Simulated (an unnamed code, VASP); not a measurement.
# LaBi2As3: PBEsol and r²SCAN

The system is a crystal of composition LaBi2As3. A relaxation of cell and atoms at the r²SCAN+rVV10 level (6 atoms, 4×4×4 k mesh) finished in 2.7 min in the unnamed code, on 2 threads of an Intel Xeon at 2.5 GHz (Skylake/Cascade Lake).

Starting cell: 6 atoms, space group Cmmm, edges of 5.882, 5.882 and 5.069 Å, angles of 90°, 90° and 116.3°, 26.20 Å³ per atom. Relaxation of cell and atoms, run with the unnamed code. Settings: plane waves to 500 eV with PAW; a 4×4×4 k mesh; no spin polarisation. r²SCAN+rVV10 took 2.7 min on 2 threads of an Intel Xeon at 2.5 GHz (Skylake/Cascade Lake). Result: relaxed volume 26.70 Å³/atom, no gap.

The cell is the same as at the start above. Single point with forces and stress, computed with VASP 6.6.1. Settings: plane waves to 500 eV with PAW (As, Bi_d, La); a 4×4×4 k mesh; no spin polarisation; PBEsol. Result: no gap, pressure 0.0 GPa, largest force 0.009 eV/Å.

The r²SCAN+rVV10 run was launched with `dft run input.yaml --threads 2 --pin off --max-ram 2211MiB --backend cpu --events-out ev --progress --plain --runs-dir out`.

Each time is the wall time of a single run on a shared host, where other jobs can slow it. The unnamed code was a development build of December 2026, and later builds may differ in speed. Results belong to these settings; their convergence is not shown here.
